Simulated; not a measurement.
# How long does CCSD(T) take for C3H16AlNSi2?

C3H16AlNSi2 has 23 atoms, and is taken here as neutral and with spin multiplicity 1. A run at the CCSD(T)/def2-TZVPP level (474 basis functions) needed 18 s, on one NVIDIA H100 GPU and 4 threads of an AMD EPYC 7R13 (Zen 3). Every run below took under a minute.

Neighbour distances include: Si–N 1.75 Å, Al–N 1.99 Å, Al–C 1.96 to 2.14 Å, Si–H 1.49 Å. The geometry comes from a search for a transition state. Single points, computed with an electronic-structure code.

| Method | Basis | Energy (hartree) | Correlation energy (hartree) | HOMO–LUMO gap (eV) | Wall time | Hardware | Notes |
| --- | --- | --- | --- | --- | --- | --- | --- |
| LDA | def2-TZVPP (474 functions) | −995.21432 | – | – | 2.2 s | 1 × NVIDIA H100 + 4 threads, AMD EPYC 7R13 (Zen 3) |  |
| PBE-D4 | def2-TZVPP (474 functions) | −999.57042 | – | – | 2.2 s | 1 × NVIDIA H100 + 4 threads, AMD EPYC 7R13 (Zen 3) |  |
| B97M-V | def2-TZVPP (474 functions) | −1000.04102 | – | – | 2.5 s | 1 × NVIDIA H100 + 4 threads, AMD EPYC 7R13 (Zen 3) |  |
| r²SCAN-D4 | def2-TZVPP (474 functions) | −1000.07079 | – | – | 1.8 s | 1 × NVIDIA H100 + 4 threads, AMD EPYC 7R13 (Zen 3) |  |
| HF | STO-3G (63 functions) | −985.53576 | – | – | 0.35 s | 4 threads, AMD EPYC 7R13 (Zen 3) |  |
| B3LYP-D4 | def2-TZVPP (474 functions) | −1000.36744 | – | – | 1.6 s | 1 × NVIDIA H100 + 4 threads, AMD EPYC 7R13 (Zen 3) |  |
| PBE0-D4 | def2-TZVPP (474 functions) | −999.68559 | – | 7.12 | 1.8 s | 1 × NVIDIA H100 + 4 threads, AMD EPYC 7R13 (Zen 3) |  |
| ωB97M-V | def2-TZVPP (474 functions) | −1000.07223 | – | – | 2.8 s | 1 × NVIDIA H100 + 4 threads, AMD EPYC 7R13 (Zen 3) |  |
| PBE-QIDH | def2-TZVPP (474 functions) | −999.39219 | – | – | 3.3 s | 1 × NVIDIA H100 + 4 threads, AMD EPYC 7R13 (Zen 3) | 19 frozen orbitals |
| MP2 | def2-QZVPP (918 functions) | −998.51430 | −1.20830 | – | 4.8 s | 1 × NVIDIA H100 + 4 threads, AMD EPYC 7R13 (Zen 3) | 19 frozen orbitals |
| RPA@PBE | def2-TZVPP (474 functions) | −999.18223 | −2.00073 | – | 3.1 s | 1 × NVIDIA H100 + 4 threads, AMD EPYC 7R13 (Zen 3) | 19 frozen orbitals |
| CCSD(T) | def2-TZVPP (474 functions) | −998.54409 | −1.27286 | – | 18 s | 1 × NVIDIA H100 + 4 threads, AMD EPYC 7R13 (Zen 3) | 19 frozen orbitals |

No ratio to PBE-D4/def2-TZVPP is drawn for the higher levels, because of different settings or a GPU on a shared host.

The CCSD(T)/def2-TZVPP run was launched with `dft run in.yaml --threads 4 --pin off --events-out ev --progress --plain --max-ram 63488MiB --backend cuda --devices 0, --max-vram 37GiB`.

Each time is the wall time of a single run on a shared host, where other jobs can slow it. Other jobs may have used the GPU too. The times of the program are those of a development build of December 2026. Unless noted, its times include a search for a lower state from other starts. Results belong to these settings; their convergence is not shown here.
